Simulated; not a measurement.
# C8H18Cl2Si: results and run times by method

C8H18Cl2Si (SMILES CC(C)C[Si](Cl)(Cl)CC(C)C) has 29 atoms, and is taken here as neutral and with spin multiplicity 1. A run at the CCSD(T)/def2-TZVPP level (626 basis functions) needed 77 s, on one NVIDIA H100 GPU and 11 threads of an AMD EPYC 7R13 (Zen 3). Every run below took under five minutes.

Neighbour distances: Si–Cl 2.06 Å, Si–C 1.87 Å, C–C 1.52 to 1.53 Å, C–H 1.09 to 1.10 Å. Single points, run with an electronic-structure code. Each one ran with one NVIDIA H100 GPU and 11 threads of an AMD EPYC 7R13 (Zen 3).

| Method | Basis | Energy (hartree) | Correlation energy (hartree) | HOMO–LUMO gap (eV) | Dipole (D) | Wall time | Notes |
| --- | --- | --- | --- | --- | --- | --- | --- |
| LDA | def2-TZVPP (626 functions) | −1518.75519 | – | 6.52 | – | 3.1 s |  |
| BLYP-D4 | def2-TZVPP (626 functions) | −1525.72795 | – | 6.66 | – | 2.5 s |  |
| B97M-V | def2-TZVPP (626 functions) | −1525.59563 | – | 7.20 | – | 3.7 s |  |
| r²SCAN-D4 | def2-TZVPP (626 functions) | −1525.61128 | – | 7.37 | 2.62 | 3.4 s | also forces |
| HSE06-D4 | def2-TZVPP (626 functions) | −1525.05330 | – | 8.02 | – | 3.6 s |  |
| LC-ωPBE | def2-TZVPP (626 functions) | −1525.35503 | – | 13.59 | – | 2.8 s |  |
| PBE0-D4 | def2-TZVPP (626 functions) | −1525.09755 | – | 8.79 | – | 3.0 s |  |
| B2PLYP | def2-TZVPP (626 functions) | −1525.19411 | – | – | – | 3.9 s | 23 frozen orbitals |
| MP2 | def2-QZVPP (1206 functions) | −1523.74724 | −2.04913 | – | – | 7.0 s | 23 frozen orbitals |
| RPA@PBE | def2-TZVPP (626 functions) | −1524.73538 | −3.19957 | – | – | 4.7 s | 23 frozen orbitals |
| CCSD(T) | def2-TZVPP (626 functions) | −1523.76755 | −2.11805 | – | – | 77 s | 23 frozen orbitals |

No ratio to LDA/def2-TZVPP is drawn for the higher levels, because of different settings or a GPU on a shared host.

The CCSD(T)/def2-TZVPP run was launched with `dft run in.yaml --threads 11 --pin off --events-out ev --progress --plain --max-ram 174080MiB --backend cuda --devices 0, --max-vram 75GiB`.

Each time is the wall time of a single run on a shared host, where other jobs can slow it. The program was a development build of December 2026, and later builds may differ in speed. Unless noted, its times include a search for a lower state from other starts. The results hold for the settings shown, and need not be converged.
